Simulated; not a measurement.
# Hf6CoSb2: results and run times by method

The system is a crystal of composition Hf6CoSb2. A run at the r²SCAN level (9 atoms, 6×6×10 k mesh) took 3.9 min, on 2 threads of an AMD EPYC (Zen 3). Every run below took under five minutes.

Cell: 9 atoms, space group P-62m, edges of 7.702, 7.702 and 3.556 Å, angles of 90°, 90° and 120°, 20.30 Å³ per atom. Single points with forces and stress, computed with an electronic-structure code. Settings: no spin polarisation.

| Method | Basis | k mesh | Gap (eV) | Pressure (GPa) | Largest force (eV/Å) | Wall time | Hardware | Notes |
| --- | --- | --- | --- | --- | --- | --- | --- | --- |
| PBE | PAW, 420 eV | 3×3×6 | none | 2.6 | 0.167 | 29 s | 1 thread, Arm Neoverse V1 |  |
| r²SCAN | PAW, 500 eV | 6×6×10 | none | 0.7 | 0.029 | 3.9 min | 2 threads, AMD EPYC (Zen 3) | also Bader charges and fields on a grid |

No ratio is drawn from the two times, since the runs differ in hardware and settings.

The r²SCAN run was launched with `dft run input.yaml --threads 2 --pin off --max-ram 4096MiB --backend cpu --events-out ev --progress --plain --runs-dir out`.

Times are wall-clock times, each measured once on a shared host, where other jobs can slow it. The times of the program are those of a development build of December 2026. The results hold for the settings shown, and need not be converged.
